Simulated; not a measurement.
# Timings for In3Ga5Sb5As3: PBEsol and HSE06

The system is a periodic cell of composition In3Ga5Sb5As3. A run at the HSE06 level (64 atoms, 1×1×1 k mesh) took 47 s, on one NVIDIA GB200 GPU and 8 threads of an Arm Neoverse V2. Every run below took under a minute.

Cell: 64 atoms, space group P1, edges of 12.196 Å, angles of 90°, 28.34 Å³ per atom. Single point with forces, populations and analysis of states, computed with an electronic-structure code. Settings: plane waves to 420 eV with PAW; a 1×1×1 k mesh; no spin polarisation. HSE06 took 47 s on one NVIDIA GB200 GPU and 8 threads of an Arm Neoverse V2. Result: gap 0.54 eV, largest force 0.114 eV/Å.

Starting cell: 64 atoms, space group P1, edges of 12.207 Å, angles of 90°, 28.42 Å³ per atom. Relaxation of the atoms and part of the cell, computed with an electronic-structure code. Further output: populations. Settings: plane waves to 420 eV with PAW; a 1×1×1 shifted k mesh; no spin polarisation; symmetry off. PBEsol took 8.9 s on one NVIDIA GB200 GPU and 8 threads of an Arm Neoverse V2. Result: relaxed volume 28.34 Å³/atom, gap 0.71 eV.

The HSE06 run was launched with `dft run in.yaml --threads 8 --pin off --max-ram 118750MiB --runs-dir r --events-out ev --progress --plain --backend cuda --devices 0, --max-vram 170GiB`.

Times are wall-clock times, each measured once on a shared host, where other jobs can slow it. Other jobs may have used the GPU too. The times of the program are those of a development build of December 2026. Gaps are read on the k mesh, which can miss the band edges. Results belong to these settings; their convergence is not shown here.
